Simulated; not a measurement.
# Sn3Si at 2 levels of theory: results, times and hardware

The system is a periodic cell of composition Sn3Si. A run at the r²SCAN level (64 atoms, 1×1×1 shifted k mesh) needed 6.1 s, on one NVIDIA GB200 GPU and 8 threads of an Arm Neoverse V2.

Cell: 64 atoms, space group P1, edges of 12.515 Å, angles of 90°, 30.63 Å³ per atom. Single point with forces, populations and analysis of states, run with an electronic-structure code. Settings: plane waves to 500 eV with PAW; a 1×1×1 shifted k mesh; no spin polarisation; symmetry off. r²SCAN took 6.1 s on one NVIDIA GB200 GPU and 8 threads of an Arm Neoverse V2. Result: gap 0.58 eV, largest force 0.037 eV/Å.

Starting cell: 64 atoms, space group P1, edges of 12.526 Å, angles of 90°, 30.71 Å³ per atom. Relaxation of the atoms and part of the cell, computed with an electronic-structure code. Further output: populations. Settings: plane waves to 420 eV with PAW; a 1×1×1 shifted k mesh; no spin polarisation; symmetry off. PBEsol took 6.1 s on one NVIDIA GB200 GPU and 8 threads of an Arm Neoverse V2. Result: relaxed volume 30.63 Å³/atom, gap 0.27 eV.

The r²SCAN run was launched with `dft run in.yaml --threads 8 --pin off --max-ram 118750MiB --runs-dir r --events-out ev --progress --plain --backend cuda --devices 0, --max-vram 170GiB`.

Each time is the wall time of a single run on a host shared with other jobs, which makes it rough. Other jobs may have used the GPU too. The times of the program are those of a development build of December 2026. Gaps are read on the k mesh, which can miss the band edges. Results belong to these settings; their convergence is not shown here.
